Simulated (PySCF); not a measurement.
# Timings for C5H9F: CAM-B3LYP and PBE0

C5H9F (SMILES CCC1(F)CC1) has 15 atoms, and is taken here as neutral and with spin multiplicity 1. An NMR calculation at the PBE0/pcSseg-1 level (147 basis functions) finished in 33 s in PySCF, on 1 thread of an Intel Xeon at 2.5 GHz.

Neighbour distances: C–F 1.37 Å, C–C 1.49 to 1.52 Å, C–H 1.09 to 1.10 Å. TDDFT calculation with polarisability, computed with PySCF 2.14.0 (with in-house routines). Settings: def2-SVPD (195 functions); density fitting; continuum solvent, dimethylsulfoxide. CAM-B3LYP (6 singlets) took 63 s on 1 thread of an Intel Xeon at 2.5 GHz. Result: lowest singlet excitation 7.86 eV, HOMO–LUMO gap 10.81 eV.

The geometry is the same as above. NMR calculation, computed with PySCF 2.14.0 (with in-house routines). Settings: pcSseg-1 (147 functions); density fitting; continuum solvent, dimethylsulfoxide. PBE0 took 33 s on 1 thread of an Intel Xeon at 2.5 GHz. Result: mean C shielding 155.7 ppm, mean H shielding 30.15 ppm, HOMO–LUMO gap 9.48 eV.

Times are wall-clock times, each measured once on a shared host, where other jobs can slow it. The results hold for the settings shown, and need not be converged.
